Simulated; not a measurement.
# The cost of calculations on NaHF2

The system is a crystal of composition NaHF2. A run at the r²SCAN level (8 atoms, 6×6×4 k mesh) finished in 13 s, on 1 thread of an Arm Neoverse V2. Every run below took under a minute.

Cell: 8 atoms, space group Cmcm, edges of 3.999, 3.999 and 6.328 Å, angles of 90°, 90° and 99.7°, 12.47 Å³ per atom. Single points with forces and stress, computed with an electronic-structure code. Settings: no spin polarisation. Each one ran with 1 thread of an Arm Neoverse V2.
- PBE (plane waves to 420 eV with PAW; 4×4×2 mesh): 2.1 s; gap 6.26 eV, pressure 0.0 GPa, largest force 0.003 eV/Å
- r²SCAN (plane waves to 500 eV with PAW; 6×6×4 mesh): 13 s; gap 7.05 eV, pressure −2.5 GPa, largest force 0.195 eV/Å

No cost ratio is given, since the runs differ in settings.

The r²SCAN run was launched with `dft run input.yaml --threads 1 --pin off --max-ram 2560MiB --backend cpu --events-out ev --progress --plain --runs-dir out`.

Each time is the wall time of a single run on a host shared with other jobs, which makes it rough. The program was a development build of December 2026, and later builds may differ in speed. Gaps are read on the k mesh, which can miss the band edges. Results belong to these settings; their convergence is not shown here.
